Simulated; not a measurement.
How long does CCSD(T) take for CH5ClMgO?

CH5ClMgO has 9 atoms, and is taken here as neutral and with spin multiplicity 1. A run at the CCSD(T)/def2-TZVPP level (206 basis functions) needed 49 s, on 4 threads of an Intel Xeon Platinum 8259CL (Cascade Lake). Every run below took under a minute.

Neighbour distances include: Mg–Cl 2.19 Å, Mg–O 1.89 Å, C–O 1.40 Å, Mg–H 1.87 to 1.88 Å. The geometry comes from a search for a transition state. Single points, computed with an electronic-structure code. Each one ran with 4 threads of an Intel Xeon Platinum 8259CL (Cascade Lake).

Method     Basis                       Energy (hartree)  Correlation energy (hartree)  HOMO–LUMO gap (eV)  Wall time  Notes
LDA        def2-TZVPP (206 functions)  −773.36422        –                             –                   0.95 s
PBE-D4     def2-TZVPP (206 functions)  −776.28735        –                             –                   1.4 s
B97M-V     def2-TZVPP (206 functions)  −776.55152        –                             –                   6.0 s
r²SCAN-D4  def2-TZVPP (206 functions)  −776.62076        –                             –                   2.7 s
HF         STO-3G (33 functions)       −765.90552        –                             –                   0.15 s
B3LYP-D4   def2-TZVPP (206 functions)  −776.78951        –                             –                   1.9 s
PBE0-D4    def2-TZVPP (206 functions)  −776.34914        –                             7.38                2.2 s
ωB97M-V    def2-TZVPP (206 functions)  −776.64387        –                             –                   5.0 s
PBE-QIDH   def2-TZVPP (206 functions)  −776.21358        –                             –                   3.5 s      8 frozen orbitals
MP2        def2-QZVPP (397 functions)  −775.82279        −0.93593                      –                   12 s       8 frozen orbitals
RPA@PBE    def2-TZVPP (206 functions)  −776.16796        −1.35345                      –                   3.4 s      8 frozen orbitals
CCSD(T)    def2-TZVPP (206 functions)  −775.76930        −0.91108                      –                   49 s       8 frozen orbitals

With matching settings and hardware, PBE-QIDH/def2-TZVPP took about 2.5 times as long as PBE-D4/def2-TZVPP, RPA@PBE/def2-TZVPP about 2.4 times and CCSD(T)/def2-TZVPP about 35 times. No ratio to PBE-D4/def2-TZVPP is drawn for MP2/def2-QZVPP, since the runs differ in settings.

The CCSD(T)/def2-TZVPP run was launched with:
    dft run in.yaml --threads 4 --pin off --events-out ev --progress --plain --max-ram 9574MiB

Times are wall-clock times, each measured once on a host shared with other jobs, which makes it rough. The program was a development build of December 2026, and later builds may differ in speed. Unless noted, its times include a search for a lower state from other starts. Results belong to these settings; their convergence is not shown here.
